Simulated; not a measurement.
# C6H8N2: results and run times by method

C6H8N2 has 16 atoms, and is taken here with a charge of +1 and with spin multiplicity 2. A run at the CCSD(T)/def2-TZVPP level (360 basis functions) took 2.7 min, on one NVIDIA H100 GPU and 2 threads of an AMD EPYC 7R13 (Zen 3). Every run below took under five minutes.

Neighbour distances include: N–N 1.39 Å, C–N 1.38 Å, C–C 1.38 to 1.40 Å, N–H 1.01 to 1.02 Å. Single points, computed with an electronic-structure code. Settings: unrestricted. Each one ran with one NVIDIA H100 GPU and 2 threads of an AMD EPYC 7R13 (Zen 3).

| Method | Basis | Energy (hartree) | Correlation energy (hartree) | Wall time | Notes |
| --- | --- | --- | --- | --- | --- |
| PBE-D4 | def2-TZVPP (360 functions) | −342.35649 | – | 5.5 s |  |
| r²SCAN-D4 | def2-TZVPP (360 functions) | −342.58087 | – | 8.0 s |  |
| B3LYP-D4 | def2-TZVPP (360 functions) | −342.80014 | – | 12 s |  |
| PBE0-D4 | def2-TZVPP (360 functions) | −342.37828 | – | 6.0 s |  |
| ωB97M-V | def2-TZVPP (360 functions) | −342.63036 | – | 18 s |  |
| B2PLYP | def2-TZVPP (360 functions) | −342.47393 | – | 13 s | 8 frozen orbitals |
| MP2 | def2-QZVPP (696 functions) | −342.00078 | −1.37185 | 24 s | 8 frozen orbitals |
| CCSD(T) | def2-TZVPP (360 functions) | −342.03214 | −1.41766 | 2.7 min | 8 frozen orbitals |

No ratio to PBE-D4/def2-TZVPP is drawn for the higher levels, because of different settings or searches for a lower state. ⟨S²⟩ of the unrestricted determinant reaches 1.19, against 0.75 for a pure spin state.

The CCSD(T)/def2-TZVPP run was launched with `dft run in.yaml --threads 2 --pin off --events-out ev --progress --plain --max-ram 32768MiB --backend cuda --devices 0, --max-vram 18GiB`.

Each time is the wall time of a single run on a host shared with other jobs, which makes it rough. Other jobs may have used the GPU too. The times of the program are those of a development build of December 2026. Unless noted, its times include a search for a lower state from other starts. Results belong to these settings; their convergence is not shown here.
